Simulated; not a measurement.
# Timings for C2H2SSi: r²SCAN, CCSD(T) and more

C2H2SSi (SMILES C=C=[Si][S-]) has 6 atoms, and is taken here with a charge of −1 and with spin multiplicity 2. A run at the CCSD(T)/def2-SVPD level (107 basis functions) needed 55 s, on 2 threads of an Intel Xeon at 2.5 GHz (Skylake/Cascade Lake).

Neighbour distances: Si–S 2.09 Å, Si–C 1.81 Å, C–C 1.34 Å, C–H 1.11 Å. Single points, run with an electronic-structure code. Settings: unrestricted. Hardware for each run: 2 threads of an Intel Xeon at 2.5 GHz (Skylake/Cascade Lake).

| Method | Basis | Energy (hartree) | Correlation energy (hartree) | Wall time | Notes |
| --- | --- | --- | --- | --- | --- |
| MP2 | def2-TZVPPD (207 functions) | −763.93804 | −0.55833 | 45 s | 12 frozen orbitals |
| CCSD(T) | def2-SVPD (107 functions) | −763.61315 | −0.54855 | 55 s | 12 frozen orbitals |

No cost ratio is given, since the runs differ in settings. ⟨S²⟩ of the unrestricted determinant reaches 1.24, against 0.75 for a pure spin state. The T1 diagnostic reaches 0.058, so coupled cluster is less dependable here than usual.

Another geometry was used too. Neighbour distances: Si–S 2.05 Å, Si–C 1.79 Å, C–C 1.33 Å, C–H 1.09 to 1.10 Å. Single point, run with an electronic-structure code. Settings: def2-SVPD (107 functions); unrestricted; no search from other starts. r²SCAN-D4 took 6.6 s on 2 threads of an Intel Xeon at 2.5 GHz (Skylake/Cascade Lake). Result: energy −764.71778 hartree.

The highest filled level lies above zero in at least one run, where the extra charge is then held only by the finite basis.

The CCSD(T)/def2-SVPD run was launched with `dft run input.yaml --threads 2 --pin off --max-ram 4350MiB --events-out events.jsonl --progress --plain --runs-dir runs`.

Each time is the wall time of a single run on a shared host, where other jobs can slow it. The program was a development build of December 2026, and later builds may differ in speed. Unless noted, its times include a search for a lower state from other starts. The results hold for the settings shown, and need not be converged.
